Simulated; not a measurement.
# Timings for CH8GeSSi: r²SCAN, CCSD(T) and more

CH8GeSSi (SMILES [CH3][GeH2][SiH2]S) has 12 atoms, and is taken here as neutral and with spin multiplicity 1. A run at the CCSD(T)/def2-SVP level (122 basis functions) took 14 s, on 2 threads of an Intel Xeon Platinum 8259CL (Cascade Lake). Every run below took under a minute.

Neighbour distances include: Ge–Si 2.40 Å, Ge–C 1.97 Å, Si–S 2.18 Å, Ge–H 1.55 Å. Single points, run with an electronic-structure code. Each run used 2 threads of an Intel Xeon Platinum 8259CL (Cascade Lake).
- MP2 (def2-TZVPP, 275 functions; 20 frozen orbitals): 13 s; energy −2805.17742 hartree, correlation energy −0.74851 hartree
- CCSD(T) (def2-SVP, 122 functions; 20 frozen orbitals): 14 s; energy −2804.56932 hartree, correlation energy −0.69165 hartree

No ratio is drawn from the two times, since the runs differ in settings.

Another geometry was used too. Neighbour distances include: Ge–Si 2.35 Å, Ge–C 1.97 Å, Si–S 2.15 Å, Ge–H 1.51 Å. Single point, run with an electronic-structure code. Settings: def2-SVP (122 functions); no search from other starts. r²SCAN-D4 took 2.8 s on 2 threads of an Arm Neoverse V1. Result: energy −2807.04018 hartree.

The CCSD(T)/def2-SVP run was launched with `dft run input.yaml --threads 2 --pin off --max-ram 5220MiB --events-out events.jsonl --progress --plain --runs-dir runs`.

Each time is the wall time of a single run on a shared host, where other jobs can slow it. The times of the program are those of a development build of December 2026. Unless noted, its times include a search for a lower state from other starts. Results belong to these settings; their convergence is not shown here.
